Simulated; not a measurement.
# CaH2O2 at 3 levels of theory: results, times and hardware

The system is a sheet of composition CaH2O2. A run at the HSE06 level (5 atoms, 6×6×1 k mesh) took 2.4 min, on 1 thread of an AMD EPYC 9R45 (Zen 5).

Cell: 5 atoms, edges of 3.631, 3.631 and 32.160 Å, angles of 90°, 90° and 120°. Single points with forces, stress, DOS, populations and fields on a grid, run with an electronic-structure code. Settings: plane waves to 420 eV with PAW; a 6×6×1 k mesh; no spin polarisation. Hardware for each run: 1 thread of an AMD EPYC 9R45 (Zen 5).

| Method | Gap (eV) | Largest force (eV/Å) | Wall time | Notes |
| --- | --- | --- | --- | --- |
| LDA | 3.74 | 0.500 | 38 s | also bands on a path and Bader charges |
| PBE | 3.72 | 0.002 | 49 s | also bands on a path and Bader charges |
| HSE06 | 5.20 | 0.585 | 2.4 min |  |

No ratio to PBE is drawn for HSE06, since the runs differ in settings. From PBE to HSE06 the gap goes from 3.72 to 5.20 eV.

The HSE06 run was launched with `dft run input.yaml --threads 1 --pin off --max-ram 2048MiB --backend cpu --events-out ev --progress --plain --runs-dir out`.

Times are wall-clock times, each measured once on a host shared with other jobs, which makes it rough. The times of the program are those of a development build of December 2026. Gaps are read on the k mesh, which can miss the band edges. Results belong to these settings; their convergence is not shown here.
